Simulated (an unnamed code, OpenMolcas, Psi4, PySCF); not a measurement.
# What PBE and CCSD(T) cost for SnO

SnO (SMILES [O]=[Sn]) has 2 atoms, and is taken here as neutral and with spin multiplicity 3, which need not be its ground state. A run at the CCSD(T)/def2-TZVPPD level (96 basis functions) finished in 52 s in the unnamed code, on 1 thread of an Arm Neoverse V1.

Neighbour distances: Sn–O 1.82 Å. Single points, run with the unnamed code. Settings: unrestricted.

| Method | Basis | Energy (hartree) | Correlation energy (hartree) | Wall time | Hardware | Notes |
| --- | --- | --- | --- | --- | --- | --- |
| BLYP | def2-TZVPPD (96 functions) | −289.39760 | – | 32 s | 1 thread, Arm Neoverse V1 | core potential |
| PBE | def2-TZVPPD (96 functions) | −289.37019 | – | 23 s | 1 thread, Arm Neoverse V1 | core potential |
| r²SCAN | def2-TZVPPD (96 functions) | −289.48927 | – | 2.2 min | 1 thread, Arm Neoverse V1 | core potential |
| HF | def2-TZVPPD (96 functions) | −288.18438 | – | 12 s | 1 thread, Arm Neoverse V1 | core potential |
| B3LYP | def2-TZVPPD (96 functions) | −289.51826 | – | 32 s | 1 thread, Arm Neoverse V1 | core potential |
| CAM-B3LYP | def2-TZVPPD (96 functions) | −289.40595 | – | 30 s | 1 thread, Arm Neoverse V1 | core potential |
| HSE06 | def2-TZVPPD (96 functions) | −289.36505 | – | 46 s | 1 thread, Arm Neoverse V1 | core potential |
| B2PLYP | def2-TZVPPD (96 functions) | −289.18947 | – | 40 s | 1 thread, Arm Neoverse V1 | 5 frozen orbitals; core potential |
| MP2 | def2-TZVPPD (96 functions) | −288.65031 | −0.46593 | 18 s | 1 thread, Arm Neoverse V1 | 5 frozen orbitals; core potential |
| RPA@PBE | def2-TZVPPD (96 functions) | −288.86047 | −0.74818 | 46 s | 1 thread, Arm Neoverse V1 | 5 frozen orbitals; core potential |
| CCSD(T) | def2-TZVPPD (96 functions) | −288.67175 | −0.48737 | 52 s | 1 thread, Arm Neoverse V1 | 5 frozen orbitals; core potential |
| full CI | STO-3G (32 functions) | −6037.10367 | – | 3.9 s | 1 thread, Arm Neoverse V2 | 19 frozen orbitals |

No ratio to PBE/def2-TZVPPD is drawn for the higher levels, because of different hardware or settings or searches for a lower state. MP2/def2-TZVPPD gives 96 % of the correlation energy of CCSD(T)/def2-TZVPPD.

The geometry is the same as above. Single points, run with Psi4 1.11. Settings: def2-TZVPPD (96 functions); unrestricted; core potential.

| Method | Energy (hartree) | Correlation energy (hartree) | Dipole (D) | Hardware | Notes |
| --- | --- | --- | --- | --- | --- |
| BLYP | −289.39760 | – | 2.70 | 1 thread, Intel Xeon at 2.5 GHz (Skylake/Cascade Lake) |  |
| r²SCAN | −289.48895 | – | 2.76 | 1 thread, Intel Xeon at 2.5 GHz (Skylake/Cascade Lake) | also forces |
| HF | −288.15941 | – | 2.38 | 1 thread, Intel Xeon Platinum 8223CL (Skylake/Cascade Lake) |  |
| ωB97M-V | −289.37360 | – | 2.88 | 1 thread, Intel Xeon at 2.5 GHz (Skylake/Cascade Lake) |  |
| DSD-PBEP86 | −288.97371 | – | – | 1 thread, Intel Xeon Platinum 8223CL (Skylake/Cascade Lake) | 5 frozen orbitals; density fitting for correlation |
| MP2 | −288.64524 | −0.48583 | – | 1 thread, Intel Xeon Platinum 8223CL (Skylake/Cascade Lake) | 5 frozen orbitals |
| MP3 | −288.63834 | −0.47893 | – | 1 thread, Intel Xeon Platinum 8223CL (Skylake/Cascade Lake) | 5 frozen orbitals |
| CCSD | −288.65291 | −0.49350 | – | 1 thread, Intel Xeon Platinum 8259CL (Cascade Lake) | 5 frozen orbitals |

MP2 gives 98 % of the correlation energy of CCSD. The T1 diagnostic reaches 0.055, so coupled cluster is less dependable here than usual.

The geometry is the same as above. Single points, run with PySCF 2.14.0. Settings: unrestricted. Each run used 1 thread of an Arm Neoverse V1.

| Method | Basis | Energy (hartree) | Correlation energy (hartree) | Dipole (D) | Notes |
| --- | --- | --- | --- | --- | --- |
| PBE | def2-TZVPPD (96 functions) | −289.37019 | – | 2.74 | core potential |
| r²SCAN | STO-6G (32 functions) | −6071.39310 | – | 1.83 |  |
| PBE0 | STO-6G (32 functions) | −6070.85700 | – | 1.68 |  |
| B2PLYP | STO-6G (32 functions) | −6070.60689 | – | – | 19 frozen orbitals |
| MP2 | STO-6G (32 functions) | −6068.78012 | −0.04794 | – | 19 frozen orbitals |
| CCSD(T) | STO-6G (32 functions) | −6068.83228 | −0.10010 | – | 19 frozen orbitals |

MP2/STO-6G gives 48 % of the correlation energy of CCSD(T)/STO-6G. The T1 diagnostic reaches 0.090, so coupled cluster is less dependable here than usual.

The geometry is the same as above. Single points, computed with OpenMolcas 26.06. Settings: def2-TZVPPD (96 functions); unrestricted; core potential. Hardware for each run: 1 thread of an Arm Neoverse V2.

| Method | Energy (hartree) | Dipole (D) |
| --- | --- | --- |
| PBE | −289.37019 | 2.74 |
| r²SCAN | −289.48874 | 2.76 |
| HF | −288.15941 | 2.38 |
| B3LYP | −289.51721 | 2.80 |

The CCSD(T)/def2-TZVPPD run was launched with `dft run molecule.yaml --threads 1 --pin off --max-ram 3480MiB --events-out events.jsonl --progress --plain --runs-dir runs`.

Each time is the wall time of a single run on a shared host, where other jobs can slow it. The unnamed code was a development build of December 2026, and later builds may differ in speed. Unless noted, its times include a search for a lower state from other starts. The results hold for the settings shown, and need not be converged.
